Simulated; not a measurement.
Timings for CH5B3: r²SCAN, CCSD(T) and more

CH5B3 has 9 atoms, and is taken here with a charge of +1 and with spin multiplicity 2. A run at the CCSD(T)/def2-SVP level (81 basis functions) finished in 20 s, on 1 thread of an Arm Neoverse N1.

Neighbour distances: B–C 1.49 to 1.60 Å, B–B 1.61 to 1.76 Å, C–H 1.10 Å, B–H 1.17 to 1.26 Å. Single points, run with an electronic-structure code. Settings: unrestricted. Each run used 1 thread of an Arm Neoverse N1.

Method   Basis                       Energy (hartree)  Correlation energy (hartree)  Wall time  Notes
MP2      def2-TZVPP (194 functions)  −114.92843        −0.43943                      9.6 s      4 frozen orbitals
CCSD(T)  def2-SVP (81 functions)     −114.79106        −0.42872                      20 s       4 frozen orbitals

No ratio is drawn from the two times, since the runs differ in settings.

Another geometry was used too. Neighbour distances: B–C 1.56 Å, B–B 1.64 to 1.68 Å, C–H 1.09 Å, B–H 1.15 to 1.16 Å. Single point, computed with an electronic-structure code. Settings: def2-SVP (81 functions); unrestricted; no search from other starts. r²SCAN-D4 took 6.6 s on 1 thread of an Arm Neoverse N1. Result: energy −115.08025 hartree.

The CCSD(T)/def2-SVP run was launched with:
    dft run input.yaml --threads 1 --pin off --max-ram 2610MiB --events-out events.jsonl --progress --plain --runs-dir runs

Times are wall-clock times, each measured once on a shared host, where other jobs can slow it. The times of the program are those of a development build of December 2026. Unless noted, its times include a search for a lower state from other starts. Results belong to these settings; their convergence is not shown here.
